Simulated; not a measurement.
# What PBE and r²SCAN cost for Tl3B

The system is a crystal of composition Tl3B. A run at the r²SCAN level (4 atoms, 8×8×10 k mesh) took 47 s, on 1 thread of an Arm Neoverse V1. Every run below took under five minutes.

Cell: 4 atoms, space group Cmmm, edges of 5.835, 5.835 and 3.896 Å, angles of 90°, 90° and 128.1°, 26.09 Å³ per atom. Single points with forces and stress, run with an electronic-structure code. Settings: an 8×8×10 k mesh; no spin polarisation. Each run used 1 thread of an Arm Neoverse V1.
- PBE (plane waves to 420 eV with PAW; also bands on a path, DOS, Bader charges, populations and fields on a grid): 79 s; no gap, pressure 0.0 GPa
- r²SCAN (plane waves to 500 eV with PAW): 47 s; no gap, pressure −1.3 GPa

No ratio is drawn from the two times, since the runs differ in settings.

The r²SCAN run was launched with `dft run input.yaml --threads 1 --pin off --max-ram 2560MiB --backend cpu --events-out ev --progress --plain --runs-dir out`.

Times are wall-clock times, each measured once on a shared host, where other jobs can slow it. The program was a development build of December 2026, and later builds may differ in speed. The results hold for the settings shown, and need not be converged.
